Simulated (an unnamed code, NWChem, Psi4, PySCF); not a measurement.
# InH2Cl: results and run times by method

InH2Cl (SMILES [Cl][InH2]) has 4 atoms, and is taken here as neutral and with spin multiplicity 1.

Neighbour distances: In–Cl 2.28 Å, In–H 1.71 Å. Single points, run with the unnamed code. Settings: STO-3G (38 functions). Each one ran with 1 thread of an Arm Neoverse V1.

| Method | Energy (hartree) | Correlation energy (hartree) | Wall time | Notes |
| --- | --- | --- | --- | --- |
| PBE | −6140.49203 | – | 2.1 s |  |
| SVWN5 | −6134.13379 | – | 1.4 s |  |
| r²SCAN | −6141.48272 | – | 4.8 s |  |
| HF | −6138.69151 | – | 0.62 s |  |
| B3LYP | −6141.29801 | – | 2.2 s |  |
| CAM-B3LYP | −6141.46880 | – | 2.4 s |  |
| PBE0 | −6140.89412 | – | 2.1 s |  |
| B2PLYP | −6140.67092 | – | 3.3 s | 23 frozen orbitals |
| MP2 | −6138.72260 | −0.03109 | 0.71 s | 23 frozen orbitals |
| RPA@PBE | −6138.75736 | −0.09311 | 3.0 s | 23 frozen orbitals |
| CCSD(T) | −6138.73735 | −0.04583 | 0.78 s | 23 frozen orbitals |
| CCSDT | −6138.73759 | −0.04607 | 1.1 s | 23 frozen orbitals |
| CCSDT(Q) | −6138.73762 | −0.04610 | 1.1 s | 23 frozen orbitals |
| CCSDTQ | −6138.73762 | −0.04611 | 14 s | 23 frozen orbitals |
| full CI | −6138.73762 | – | 6.6 s | 23 frozen orbitals |

On like hardware and at like settings, PBE0 took about as long as PBE, RPA@PBE about 1.4 times as long and full CI about 3.2 times as long. No ratio to PBE is drawn for some of the others, since the runs differ in settings. CCSDTQ lies 0.27 millihartree below CCSD(T).

The geometry is the same as above. Single points, computed with PySCF 2.14.0. Settings: STO-3G (38 functions). Each one ran with 1 thread of an Intel Xeon Platinum 8488C (Sapphire Rapids).

| Method | Energy (hartree) | Correlation energy (hartree) | HOMO–LUMO gap (eV) | Dipole (D) | Notes |
| --- | --- | --- | --- | --- | --- |
| PBE | −6140.49202 | – | 3.83 | 2.09 |  |
| r²SCAN | −6141.48230 | – | 4.58 | 2.20 |  |
| PBE0 | −6140.89412 | – | 6.53 | 2.37 |  |
| B2PLYP | −6140.67092 | – | – | – | 23 frozen orbitals |
| MP2 | −6138.72260 | −0.03109 | – | – | 23 frozen orbitals |
| CISD | −6138.73566 | −0.04415 | – | – | 23 frozen orbitals |
| CCSD(T) | −6138.73735 | −0.04583 | – | – | 23 frozen orbitals |
| CCSDT | −6138.73759 | −0.04607 | – | – | 23 frozen orbitals |

CCSDT lies 0.24 millihartree below CCSD(T).

The geometry is the same as above. Single points, computed with NWChem 7.3.0. Each run used 1 thread of an Intel Xeon Platinum 8488C (Sapphire Rapids).

| Method | Basis | Energy (hartree) | Correlation energy (hartree) | HOMO–LUMO gap (eV) | Dipole (D) | Notes |
| --- | --- | --- | --- | --- | --- | --- |
| PBE | def2-TZVP (99 functions) | −651.38129 | – | 4.29 | 1.72 | core potential; also forces |
| TPSS | def2-SVP (54 functions) | −651.35268 | – | 4.60 | 1.61 | core potential; also forces |
| HF | def2-TZVP (99 functions) | −649.91932 | – | – | – | core potential; also forces |
| B3LYP | def2-TZVP (99 functions) | −651.66117 | – | 5.77 | 1.80 | core potential; also forces |
| CCSD(T) | 3-21G (48 functions) | −6173.32471 | −0.10354 | – | – | 23 frozen orbitals |

The geometry is the same as above. Single points, run with Psi4 1.11. Settings: core potential.

| Method | Basis | Energy (hartree) | HOMO–LUMO gap (eV) | Dipole (D) | Hardware |
| --- | --- | --- | --- | --- | --- |
| PBE | def2-TZVP (99 functions) | −651.38130 | 4.29 | 1.72 | 1 thread, Intel Xeon Platinum 8375C (Ice Lake) |
| TPSS | def2-SVP (54 functions) | −651.35268 | 4.60 | 1.61 | 1 thread, Intel Xeon Platinum 8559C (Emerald Rapids) |
| HF | def2-TZVP (99 functions) | −649.91932 | 11.63 | 1.98 | 1 thread, Intel Xeon Platinum 8375C (Ice Lake) |
| B3LYP | def2-TZVP (99 functions) | −651.66117 | 5.77 | 1.80 | 1 thread, Intel Xeon Platinum 8375C (Ice Lake) |

On like hardware and at like settings, B3LYP/def2-TZVP took about as long as PBE/def2-TZVP. No ratio to PBE/def2-TZVP is drawn for TPSS/def2-SVP, since the runs differ in hardware and settings.

The CCSD(T)/3-21G run was launched with `nwchem clh2in.nw > clh2in.out`.

Times are wall-clock times, each measured once on a host shared with other jobs, which makes it rough. The unnamed code was a development build of December 2026, and later builds may differ in speed. Unless noted, its times include a search for a lower state from other starts. Results belong to these settings; their convergence is not shown here.
